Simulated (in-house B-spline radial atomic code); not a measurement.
System: the uranium ion U¹³⁺, configuration [He] 2s2 2p5 3s2 3p6 3d10 4s2 4p6 4d10 4f14 5s2 5p6 5d10 6s2 (2p1/2: 1, 2p3/2: 4). Computed with an in-house B-spline radial code: Dirac-Hartree-Fock, average of configuration, Fermi nucleus, basis-set limit.

Wanted: the radial probability densities P² (large components) of 2p3/2, 2p1/2 and 6s, each times its occupation.

2p1/2: outer maximum at 0.0346 bohr, ⟨r⟩ = 0.0458 bohr, 0 nodes, eigenvalue −21.73 keV; 2p3/2: outer maximum at 0.0434 bohr, ⟨r⟩ = 0.0557 bohr, 0 nodes, eigenvalue −17.83 keV; 6s: outer maximum at 1.24 bohr, ⟨r⟩ = 1.28 bohr, 5 nodes, eigenvalue −232.5 eV.

[The picture that belongs here is missing.]

The calculation behind this needed 1.1 s of wall time on one thread (processor not recorded).
